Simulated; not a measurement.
# The cost of calculations on CuSi31

The system is a supercell of composition CuSi31 with a charge of −2 per cell. A run at the HSE06 level (32 atoms, 1×1×1 shifted k mesh) finished in 61 s, on 8 threads of an Arm Neoverse V2, building on an earlier run. Every run below took under five minutes.

Cell: 32 atoms, edges of 9.474 Å, angles of 109.5°, 20.46 Å³ per atom. Single points with forces, run with an electronic-structure code. Settings: a 1×1×1 shifted k mesh; spin-polarised; total moment held. Hardware for each run: 8 threads of an Arm Neoverse V2.

| Method | Basis | Gap (eV) | Largest force (eV/Å) | Net moment (μB) | Wall time | Notes |
| --- | --- | --- | --- | --- | --- | --- |
| PBE | PAW (an earlier set), 550 eV | 0.20 | 0.021 | 1.00 | 12 s |  |
| r²SCAN | PAW (an earlier set), 500 eV | 0.33 | 0.038 | 1.00 | 18 s |  |
| HSE06 | PAW (an earlier set), 420 eV | – | 0.141 | – | 61 s | started from an earlier run; also populations, field gradients and analysis of states |

No ratio to PBE is drawn for r²SCAN or HSE06, since the runs differ in settings. At one k point in this cell, the results of HSE06 may be off.

The HSE06 run was launched with `dft run input.yaml --threads 8 --pin off --max-ram 19783MiB --backend cpu --events-out ev --progress --plain --runs-dir out`.

Times are wall-clock times, each measured once on a host shared with other jobs, which makes it rough. The program was a development build of December 2026, and later builds may differ in speed. With spin, its times can include a search for a lower state. Gaps lie between the cell's highest filled and lowest empty level on the k mesh. The 1×1×1 mesh is coarse, and a denser one would cost more. Results belong to these settings; their convergence is not shown here.
